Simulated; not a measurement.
# TiSiNH7O3: results and run times by method

TiSiNH7O3 has 13 atoms, and is taken here as neutral and with spin multiplicity 1. A run at the CCSD(T)/def2-SVP level (140 basis functions) took 3.7 s, on one NVIDIA H100 GPU and 2 threads of an AMD EPYC 7R13 (Zen 3), building on an earlier run. Every run below took under a minute.

Neighbour distances include: Ti–Si 3.22 Å, Ti–O 1.79 to 1.80 Å, Ti–N 1.90 Å, Si–N 1.74 Å. Single points, computed with an electronic-structure code. Settings: no search from other starts.

| Method | Basis | Energy (hartree) | Correlation energy (hartree) | HOMO–LUMO gap (eV) | Dipole (D) | Wall time | Hardware | Notes |
| --- | --- | --- | --- | --- | --- | --- | --- | --- |
| PBE-D4 | def2-TZVP (248 functions) | −1423.29849 | – | 3.90 | 1.70 | 5.5 s | 2 threads, AMD EPYC 7R13 (Zen 3) | started from an earlier run; also forces |
| r²SCAN-D4 | def2-TZVP (248 functions) | −1423.77252 | – | 4.30 | – | 7.5 s | 2 threads, AMD EPYC 7R13 (Zen 3) | started from an earlier run |
| HF | 6-31G (90 functions) | −1420.42027 | – | 12.67 | – | 1.1 s | 2 threads, AMD EPYC 7R13 (Zen 3) |  |
| B3LYP-D4 | def2-TZVP (248 functions) | −1424.01765 | – | 5.75 | – | 7.5 s | 2 threads, AMD EPYC 7R13 (Zen 3) | started from an earlier run |
| PBE0-D4 | def2-TZVP (248 functions) | −1423.32482 | – | 6.27 | – | 8.0 s | 2 threads, AMD EPYC 7R13 (Zen 3) | started from an earlier run |
| r²SCANh-D4 | def2-TZVP (248 functions) | −1423.73375 | – | 5.19 | – | 11 s | 2 threads, AMD EPYC 7R13 (Zen 3) | started from an earlier run |
| MP2 | def2-TZVP (248 functions) | −1422.23644 | −1.44414 | – | – | 8.0 s | 2 threads, AMD EPYC 7R13 (Zen 3) | 14 frozen orbitals; started from an earlier run |
| RPA@PBE | def2-TZVP (248 functions) | −1422.91311 | −2.25704 | – | – | 11 s | 2 threads, AMD EPYC 7R13 (Zen 3) | 14 frozen orbitals; started from an earlier run |
| CCSD(T) | def2-SVP (140 functions) | −1421.44968 | −1.23333 | – | – | 3.7 s | 1 × NVIDIA H100 + 2 threads, AMD EPYC 7R13 (Zen 3) | 14 frozen orbitals; started from an earlier run |

No ratio to PBE-D4/def2-TZVP is drawn for the higher levels, since the runs differ in hardware or settings.

The CCSD(T)/def2-SVP run was launched with `dft run in.yaml --threads 2 --pin off --events-out ev --progress --plain --max-ram 32768MiB --backend cuda --devices 0, --max-vram 18GiB`.

Each time is the wall time of a single run on a host shared with other jobs, which makes it rough. Other jobs may have used the GPU too. The program was a development build of December 2026, and later builds may differ in speed. The results hold for the settings shown, and need not be converged.
